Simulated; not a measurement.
# What PBE and CCSD(T) cost for CH4BOS

CH4BOS has 8 atoms, and is taken here with a charge of +1 and with spin multiplicity 1. A run at the CCSD(T)/def2-TZVPP level (191 basis functions) took 41 s, on 2 threads of an Arm Neoverse V2. Every run below took under a minute.

Neighbour distances include: C–S 1.67 Å, B–S 1.83 Å, B–O 1.42 Å, O–H 0.97 to 1.00 Å. Single points, computed with an electronic-structure code. Settings: def2-TZVPP (191 functions). Each run used 2 threads of an Arm Neoverse V2.
- PBE-D4: 2.1 s; energy −538.12009 hartree
- r²SCAN-D4: 3.6 s; energy −538.35353 hartree
- B3LYP-D4: 2.7 s; energy −538.49195 hartree
- PBE0-D4: 2.5 s; energy −538.15707 hartree, HOMO–LUMO gap 3.42 eV
- ωB97M-V: 7.5 s; energy −538.38229 hartree
- CCSD(T) (8 frozen orbitals): 41 s; energy −537.70387 hartree, correlation energy −0.71797 hartree

On like hardware and at like settings, r²SCAN-D4 took about 1.7 times as long as PBE-D4, ωB97M-V about 3.5 times and CCSD(T) about 19 times.

The CCSD(T) run was launched with `dft run in.yaml --threads 2 --pin off --events-out ev --progress --plain --max-ram 4352MiB`.

Each time is the wall time of a single run on a host shared with other jobs, which makes it rough. The program was a development build of December 2026, and later builds may differ in speed. Unless noted, its times include a search for a lower state from other starts. The results hold for the settings shown, and need not be converged.
